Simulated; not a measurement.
# What r²SCAN and CCSD(T) cost for C3H9GaO

C3H9GaO has 14 atoms, and is taken here as neutral and with spin multiplicity 1. A run at the CCSD(T)/def2-SVP level (133 basis functions) took 59 s, on 2 threads of an Intel Xeon at 2.5 GHz (Skylake/Cascade Lake). Every run below took under five minutes.

Neighbour distances include: Ga–O 2.32 Å, Ga–C 1.96 to 1.97 Å, C–O 1.49 Å, C–C 1.51 Å. Single points, computed with an electronic-structure code. Each one ran with 2 threads of an Intel Xeon at 2.5 GHz (Skylake/Cascade Lake).

| Method | Basis | Energy (hartree) | Correlation energy (hartree) | Wall time | Notes |
| --- | --- | --- | --- | --- | --- |
| MP2 | def2-TZVPP (298 functions) | −2118.01277 | −1.01279 | 24 s | 13 frozen orbitals |
| CCSD(T) | def2-SVP (133 functions) | −2117.44314 | −0.91472 | 59 s | 13 frozen orbitals |

No cost ratio is given, since the runs differ in settings.

Another geometry was used too. Neighbour distances include: Ga–O 2.12 Å, Ga–C 2.02 to 2.03 Å, C–O 1.49 Å, C–C 1.52 Å. Single point, computed with an electronic-structure code. Settings: def2-SVP (133 functions); no search from other starts. r²SCAN-D4 took 4.8 s on 2 threads of an Intel Xeon at 2.5 GHz (Skylake/Cascade Lake). Result: energy −2119.26820 hartree, HOMO–LUMO gap 5.43 eV.

The CCSD(T)/def2-SVP run was launched with `dft run input.yaml --threads 2 --pin off --max-ram 5220MiB --events-out events.jsonl --progress --plain --runs-dir runs`.

Each time is the wall time of a single run on a host shared with other jobs, which makes it rough. The program was a development build of December 2026, and later builds may differ in speed. Unless noted, its times include a search for a lower state from other starts. The results hold for the settings shown, and need not be converged.
